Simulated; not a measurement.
# What PBE and r²SCAN cost for YNiAl

The system is a crystal of composition YNiAl. A relaxation of cell and atoms at the r²SCAN level (9 atoms, 6×6×10 k mesh) finished in 58 s, on 4 threads of an AMD EPYC 9R45 (Zen 5). Every run below took under a minute.

Starting cell: 9 atoms, space group P-62m, edges of 6.956, 6.956 and 3.927 Å, angles of 90°, 90° and 120°, 18.28 Å³ per atom. Relaxations of cell and atoms, run with an electronic-structure code. Settings: a 6×6×10 k mesh; no spin polarisation. Hardware for each run: 4 threads of an AMD EPYC 9R45 (Zen 5).

| Method | Basis | Relaxed volume (Å³/atom) | Gap (eV) | Wall time |
| --- | --- | --- | --- | --- |
| PBE-D3(BJ) | PAW, 420 eV | 17.62 | none | 30 s |
| PBEsol | PAW, 420 eV | 17.60 | none | 30 s |
| r²SCAN | PAW, 500 eV | 18.04 | none | 58 s |

No ratio to PBE-D3(BJ) is drawn for r²SCAN, since the runs differ in settings.

The r²SCAN run was launched with `dft run input.yaml --threads 4 --pin off --max-ram 10240MiB --backend cpu --events-out ev --progress --plain --runs-dir out`.

Each time is the wall time of a single run on a host shared with other jobs, which makes it rough. The times of the program are those of a development build of December 2026. The results hold for the settings shown, and need not be converged.
